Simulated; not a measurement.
Timings for C2H4ClSi: PBE, CCSD(T) and more

C2H4ClSi has 8 atoms, and is taken here with a charge of +1 and with spin multiplicity 1. A run at the CCSD(T)/def2-TZVPP level (202 basis functions) took 37 s, on 2 threads of an Intel Xeon Platinum 8488C (Sapphire Rapids). Every run below took under a minute.

Neighbour distances include: Si–Cl 1.99 Å, Si–C 2.23 Å, C–C 1.21 Å, Si–H 1.47 Å. Single points, computed with an electronic-structure code. Settings: def2-TZVPP (202 functions). Hardware for each run: 2 threads of an Intel Xeon Platinum 8488C (Sapphire Rapids).

Method     Energy (hartree)  Correlation energy (hartree)  HOMO–LUMO gap (eV)  Wall time  Notes
PBE-D4     −827.59492        –                             –                   1.9 s
r²SCAN-D4  −827.93022        –                             –                   3.1 s
B3LYP-D4   −828.08227        –                             –                   2.7 s
PBE0-D4    −827.66598        –                             7.29                2.6 s
ωB97M-V    −827.95703        –                             –                   6.0 s
CCSD(T)    −826.92752        −0.67552                      –                   37 s       12 frozen orbitals

With matching settings and hardware, r²SCAN-D4 took about 1.7 times as long as PBE-D4, ωB97M-V about 3.2 times and CCSD(T) about 20 times.

The CCSD(T) run was launched with:
    dft run in.yaml --threads 2 --pin off --events-out ev --progress --plain --max-ram 4352MiB

Each time is the wall time of a single run on a shared host, where other jobs can slow it. The times of the program are those of a development build of December 2026. Unless noted, its times include a search for a lower state from other starts. Results belong to these settings; their convergence is not shown here.
